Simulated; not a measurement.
# What PBE0 and B3LYP cost for Si2AsNH8O

Si2AsNH8O (SMILES N[Si](O)([SiH3])[AsH2]) has 13 atoms, and is taken here as neutral and with spin multiplicity 1. A geometry optimisation at the B3LYP-D4/def2-SVP level (136 basis functions) took 91 s, on 2 threads of an Intel Xeon Platinum 8488C (Sapphire Rapids).

Neighbour distances at the start include: Si–As 2.31 Å, Si–Si 2.26 Å, Si–O 1.70 Å, Si–N 1.75 Å. Geometry optimisations, run with an electronic-structure code. Settings: def2-SVP (136 functions).

| Method | Energy (hartree) | Dipole (D) | Wall time | Hardware |
| --- | --- | --- | --- | --- |
| B3LYP-D4 | −2949.26232 | 0.76 | 91 s | 2 threads, Intel Xeon Platinum 8488C (Sapphire Rapids) |
| PBE0 | −2948.49824 | 0.74 | 1.7 min | 2 threads, Arm Neoverse V1 |

No ratio is drawn from the two times, since the runs differ in hardware.

The B3LYP-D4 run was launched with `dft run input.yaml --threads 2 --pin off --max-ram 3072MiB --backend cpu --events-out ev --progress --plain --runs-dir out`.

Times are wall-clock times, each measured once on a shared host, where other jobs can slow it. The program was a development build of December 2026, and later builds may differ in speed. Unless noted, its times include a search for a lower state from other starts. The results hold for the settings shown, and need not be converged.
